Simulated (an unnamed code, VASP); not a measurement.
# CaSnTe3: results and run times by method

The system is a crystal of composition CaSnTe3. A relaxation of cell and atoms at the r²SCAN+rVV10 level (10 atoms, 4×4×4 k mesh) finished in 3.5 min in the unnamed code, on 4 threads of an Arm Neoverse V1.

Starting cell: 10 atoms, space group R3c, edges of 7.997 Å, angles of 57.4°, 33.98 Å³ per atom. Relaxation of cell and atoms, run with the unnamed code. Settings: plane waves to 500 eV with PAW; a 4×4×4 k mesh; no spin polarisation. r²SCAN+rVV10 took 3.5 min on 4 threads of an Arm Neoverse V1. Result: relaxed volume 34.63 Å³/atom, gap 0.61 eV.

The cell is the same as at the start above. Single point with forces and stress, run with VASP 6.6.1. Settings: plane waves to 500 eV with PAW (Ca_sv, Sn_d, Te); a 4×4×4 k mesh; no spin polarisation; PBEsol. Result: gap 0.49 eV, pressure 0.1 GPa.

The r²SCAN+rVV10 run was launched with `dft run input.yaml --threads 4 --pin off --max-ram 4608MiB --backend cpu --events-out ev --progress --plain --runs-dir out`.

Each time is the wall time of a single run on a host shared with other jobs, which makes it rough. The times of the unnamed code are those of a development build of December 2026. Gaps are read on the k mesh, which can miss the band edges. The results hold for the settings shown, and need not be converged.
